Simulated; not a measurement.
# C7H13BS2: results and run times by method

C7H13BS2 has 23 atoms, and is taken here with a charge of +1 and with spin multiplicity 2. A run at the PBE0-D4/def2-TZVP level (400 basis functions) finished in 83 s, on 4 threads of an Arm Neoverse V1. Every run below took under five minutes.

Neighbour distances include: C–S 1.70 Å, B–S 1.97 Å, C–C 1.40 to 1.50 Å, B–C 1.60 to 1.61 Å. Single points, computed with an electronic-structure code. Settings: def2-TZVP (400 functions); unrestricted; no search from other starts. Each run used 4 threads of an Arm Neoverse V1.

| Method | Energy (hartree) | Wall time | Notes |
| --- | --- | --- | --- |
| PBE-D4 | −1094.95807 | 23 s | started from an earlier run |
| revPBE-D4 | −1095.53478 | 22 s | started from an earlier run |
| PBE0-D4 | −1095.05547 | 83 s |  |

No ratio to PBE-D4 is drawn for PBE0-D4, since the runs differ in settings.

The PBE0-D4 run was launched with `dft run in.yaml --threads 4 --pin off --events-out ev --progress --plain --max-ram 6963MiB`.

Each time is the wall time of a single run on a host shared with other jobs, which makes it rough. The times of the program are those of a development build of December 2026. Results belong to these settings; their convergence is not shown here.
